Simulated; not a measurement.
# Timings for C5H8GeSi: r²SCAN, CCSD(T) and more

C5H8GeSi (SMILES CC#[C][GeH2][C]#C[SiH3]) has 15 atoms, and is taken here as neutral and with spin multiplicity 1. A run at the CCSD(T)/def2-SVP level (160 basis functions) needed 53 s, on 4 threads of an Arm Neoverse V1. Every run below took under a minute.

Neighbour distances include: Ge–C 1.89 to 1.90 Å, Si–C 1.83 Å, C–C 1.22 to 1.45 Å, Ge–H 1.53 Å. Single points, run with an electronic-structure code. Hardware for each run: 4 threads of an Arm Neoverse V1.
- MP2 (def2-TZVPP, 357 functions; 19 frozen orbitals): 14 s; energy −2559.43444 hartree, correlation energy −1.15008 hartree
- CCSD(T) (def2-SVP, 160 functions; 19 frozen orbitals): 53 s; energy −2558.76057 hartree, correlation energy −1.06005 hartree

No cost ratio is given, since the runs differ in settings.

Another geometry was used too. Neighbour distances include: Ge–C 1.89 to 1.90 Å, Si–C 1.85 Å, C–C 1.21 to 1.45 Å, Ge–H 1.50 Å. Single point, run with an electronic-structure code. Settings: def2-SVP (160 functions); no search from other starts. r²SCAN-D4 took 1.9 s on 4 threads of an Arm Neoverse V1. Result: energy −2561.06831 hartree.

The CCSD(T)/def2-SVP run was launched with `dft run input.yaml --threads 4 --pin off --max-ram 7830MiB --events-out events.jsonl --progress --plain --runs-dir runs`.

Each time is the wall time of a single run on a shared host, where other jobs can slow it. The times of the program are those of a development build of December 2026. Unless noted, its times include a search for a lower state from other starts. Results belong to these settings; their convergence is not shown here.
